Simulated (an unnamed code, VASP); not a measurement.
# Timings for AgInO2: PBE and PBE0

The system is a crystal of composition AgInO2. A run at the PBE0 level (8 atoms, 4×4×1 k mesh) took 24 min in VASP, with 4 MPI ranks on an Intel Xeon Platinum 8375C (Ice Lake).

Cell: 8 atoms, space group P6_3/mmc, edges of 3.350, 3.350 and 12.580 Å, angles of 90°, 90° and 60°, 15.28 Å³ per atom. Single point with forces, stress and fields on a grid, computed with VASP 6.6.1. Settings: plane waves to 520 eV with PAW (Ag, In_d, O); a 4×4×1 k mesh; no spin polarisation. PBE0 took 24 min with 4 MPI ranks on an Intel Xeon Platinum 8375C (Ice Lake). Result: gap 2.37 eV, pressure −3.3 GPa, largest force 0.126 eV/Å.

The time of PBE0 includes a first step with PBE, which took 34 s.

Starting cell: 8 atoms, space group P6_3/mmc, edges of 3.353, 3.353 and 12.694 Å, angles of 90°, 90° and 120°, 15.45 Å³ per atom. Relaxation of cell and atoms, run with the unnamed code. Settings: plane waves to 420 eV with PAW; a 12×12×4 k mesh; no spin polarisation; PBE-D3(BJ). Result: relaxed volume 14.96 Å³/atom, gap 0.30 eV.

Each step of the PBE0 run was launched with `mpirun -np 4 vasp_std > vasp.out`.

Times are wall-clock times, each measured once on a shared host, where other jobs can slow it. The unnamed code was a development build of December 2026. Gaps are read on the k mesh, which can miss the band edges. The results hold for the settings shown, and need not be converged.
